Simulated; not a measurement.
What PBE and CCSD(T) cost for C4H7FS

C4H7FS (SMILES CC(=S)C(C)F) has 13 atoms, and is taken here as neutral and with spin multiplicity 1. A run at the CCSD(T)/def2-TZVPP level (295 basis functions) finished in 8.5 s, on one NVIDIA H100 GPU and 2 threads of an AMD EPYC 7R13 (Zen 3). Every run below took under ten seconds.

Neighbour distances: C–S 1.62 Å, C–F 1.39 Å, C–C 1.49 to 1.51 Å, C–H 1.09 Å. Single points, run with an electronic-structure code. Each one ran with one NVIDIA H100 GPU and 2 threads of an AMD EPYC 7R13 (Zen 3).

Method     Basis                       Energy (hartree)  Correlation energy (hartree)  HOMO–LUMO gap (eV)  Dipole (D)  Wall time  Notes
PBE-D4     def2-TZVPP (295 functions)  −654.30426        –                             2.26                1.35        2.2 s      also forces
r²SCAN-D4  def2-TZVPP (295 functions)  −654.61235        –                             2.60                1.45        2.3 s      also forces
B3LYP-D4   def2-TZVPP (295 functions)  −654.81463        –                             3.98                1.29        4.3 s      also forces
PBE0-D4    def2-TZVPP (295 functions)  −654.35548        –                             4.41                –           2.7 s
ωB97X-V    def2-TZVPP (295 functions)  −654.63576        –                             8.99                –           6.0 s
B2PLYP     def2-TZVPP (295 functions)  −654.44725        –                             –                   –           3.7 s      10 frozen orbitals
MP2        def2-QZVPP (565 functions)  −653.81359        −1.17825                      –                   –           9.0 s      10 frozen orbitals
CCSD(T)    def2-TZVPP (295 functions)  −653.80592        −1.19312                      –                   –           8.5 s      10 frozen orbitals

No ratio to PBE-D4/def2-TZVPP is drawn for the higher levels, because of different settings or a GPU on a shared host.

The CCSD(T)/def2-TZVPP run was launched with:
    dft run in.yaml --threads 2 --pin off --events-out ev --progress --plain --max-ram 22528MiB --backend cuda --devices 0, --max-vram 18GiB

Times are wall-clock times, each measured once on a shared host, where other jobs can slow it. Other jobs may have used the GPU too. The times of the program are those of a development build of December 2026. Unless noted, its times include a search for a lower state from other starts. The results hold for the settings shown, and need not be converged.
